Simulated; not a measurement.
# BSi2H: results and run times by method

BSi2H has 4 atoms, and is taken here as neutral and with spin multiplicity 3, which need not be its ground state. A run at the CCSDT(Q)/cc-pVDZ level (55 basis functions) took 3.8 min, on 1 thread of an Arm Neoverse V2. Every run below took under five minutes.

Neighbour distances: B–Si 1.91 to 1.96 Å, Si–H 1.52 Å. Single points, computed with an electronic-structure code. Each run used 1 thread of an Arm Neoverse V2.

| Method | Basis | Energy (hartree) | Correlation energy (hartree) | Dipole (D) | Wall time | Notes |
| --- | --- | --- | --- | --- | --- | --- |
| PBE | cc-pVDZ (55 functions) | −603.91008 | – | – | 15 s | unrestricted |
| r²SCAN | cc-pVDZ (55 functions) | −604.17047 | – | 0.18 | 36 s | unrestricted; also forces |
| HF | cc-pVDZ (55 functions) | −602.97085 | – | – | 3.5 s | unrestricted |
| B3LYP | cc-pVDZ (55 functions) | −604.28687 | – | – | 7.0 s | unrestricted |
| HSE06 | cc-pVDZ (55 functions) | −603.95102 | – | – | 11 s | unrestricted |
| ωB97X-V | cc-pVDZ (55 functions) | −604.13016 | – | – | 28 s | unrestricted |
| B2PLYP | cc-pVDZ (55 functions) | −603.96086 | – | – | 9.5 s | 11 frozen orbitals; unrestricted |
| RPA@PBE | cc-pVDZ (55 functions) | −603.36252 | −0.42989 | – | 19 s | 11 frozen orbitals; unrestricted |
| SC-NEVPT2(10,10) | cc-pVDZ (55 functions) | −603.17887 | – | – | 39 s | frozen core; restricted open-shell |
| CCSD(T) | cc-pVDZ (55 functions) | −603.22965 | −0.26552 | – | 22 s | 11 frozen orbitals; restricted open-shell; also forces |
| CCSDT | STO-3G (24 functions) | −596.05003 | −0.13259 | – | 4.3 s | 11 frozen orbitals; restricted open-shell; also forces |
| CCSDT(Q) | cc-pVDZ (55 functions) | −603.23304 | −0.26218 | – | 3.8 min | 11 frozen orbitals; unrestricted |

No ratio to PBE/cc-pVDZ is drawn for the higher levels, because of different settings or searches for a lower state. ⟨S²⟩ of the unrestricted determinant reaches 2.35, against 2.00 for a pure spin state. The T1 diagnostic reaches 0.091, so coupled cluster is less dependable here than usual.

Another geometry was used too. Neighbour distances: B–Si 1.90 to 1.97 Å, Si–H 1.58 Å. The geometry need not be a minimum. Single points, computed with an electronic-structure code. Settings: cc-pVDZ (55 functions); unrestricted. Each one ran with 1 thread of an Arm Neoverse V2.

| Method | Energy (hartree) | Correlation energy (hartree) | Wall time | Notes |
| --- | --- | --- | --- | --- |
| PBE | −603.90996 | – | 8.5 s |  |
| MP2 | −603.16298 | −0.19278 | 8.0 s | 11 frozen orbitals; also forces |

No ratio is drawn from the two times, since the runs differ in settings. ⟨S²⟩ of the unrestricted determinant reaches 2.36, against 2.00 for a pure spin state.

The CCSDT(Q)/cc-pVDZ run was launched with `dft run in.yaml --threads 1 --pin off --events-out ev --progress --plain --max-ram 2393MiB`.

Times are wall-clock times, each measured once on a shared host, where other jobs can slow it. The program was a development build of December 2026, and later builds may differ in speed. Unless noted, its times include a search for a lower state from other starts. The results hold for the settings shown, and need not be converged.
